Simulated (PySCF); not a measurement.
# What HSE06 and PBE0 cost for C5H12N2

C5H12N2 (SMILES CN=CC(C)NC) has 19 atoms, and is taken here as neutral and with spin multiplicity 1. An NMR calculation at the PBE0/pcSseg-1 level (179 basis functions) took 32 s in PySCF, on 1 thread of an Arm Neoverse V1. Every run below took under a minute.

Neighbour distances: C–N 1.25 to 1.46 Å, C–C 1.51 to 1.53 Å, N–H 1.02 Å, C–H 1.09 to 1.11 Å. NMR calculations, computed with PySCF 2.14.0 (with in-house routines). Settings: density fitting. Each one ran with 1 thread of an Arm Neoverse V1.
- HSE06 (pcSseg-0, 87 functions): 29 s; mean C shielding 125.4 ppm, mean H shielding 30.33 ppm, HOMO–LUMO gap 5.58 eV
- PBE0 (pcSseg-1, 179 functions; also field gradients and fields on a grid): 32 s; mean C shielding 120.5 ppm, mean H shielding 28.95 ppm, HOMO–LUMO gap 6.62 eV

No ratio is drawn from the two times, since the runs differ in settings.

Times are wall-clock times, each measured once on a host shared with other jobs, which makes it rough. Results belong to these settings; their convergence is not shown here.
